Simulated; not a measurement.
# C3H7Be: results and run times by method

C3H7Be has 11 atoms, and is taken here as neutral and with spin multiplicity 2. A run at the CCSD(T)/def2-SVP level (86 basis functions) needed 13 s, on 2 threads of an Intel Xeon Platinum 8488C (Sapphire Rapids). Every run below took under a minute.

Neighbour distances: C–C 1.44 to 1.50 Å, Be–C 1.77 to 1.90 Å, C–H 1.10 to 1.11 Å, Be–H 1.34 Å. Single points, computed with an electronic-structure code. Settings: unrestricted. Each one ran with 2 threads of an Intel Xeon Platinum 8488C (Sapphire Rapids).
- PBE0 (def2-TZVPD, 196 functions; also forces): 7.8 s; energy −133.07901 hartree, dipole 1.93 D
- MP2 (def2-TZVPP, 210 functions; 3 frozen orbitals): 5.4 s; energy −132.88517 hartree, correlation energy −0.58570 hartree
- CCSD(T) (def2-SVP, 86 functions; 3 frozen orbitals): 13 s; energy −132.66860 hartree, correlation energy −0.51698 hartree

No ratio to PBE0/def2-TZVPD is drawn for MP2/def2-TZVPP or CCSD(T)/def2-SVP, since the runs differ in settings.

Another geometry was used too. Neighbour distances: C–C 1.44 to 1.50 Å, Be–C 1.78 to 1.83 Å, C–H 1.08 to 1.10 Å, Be–H 1.27 Å. Single point, run with an electronic-structure code. Settings: def2-SVP (86 functions); unrestricted; no search from other starts. r²SCAN-D4 took 2.1 s on 2 threads of an Intel Xeon Platinum 8488C (Sapphire Rapids). Result: energy −133.01544 hartree.

The CCSD(T)/def2-SVP run was launched with `dft run input.yaml --threads 2 --pin off --max-ram 4350MiB --events-out events.jsonl --progress --plain --runs-dir runs`.

Times are wall-clock times, each measured once on a host shared with other jobs, which makes it rough. The program was a development build of December 2026, and later builds may differ in speed. Unless noted, its times include a search for a lower state from other starts. Results belong to these settings; their convergence is not shown here.
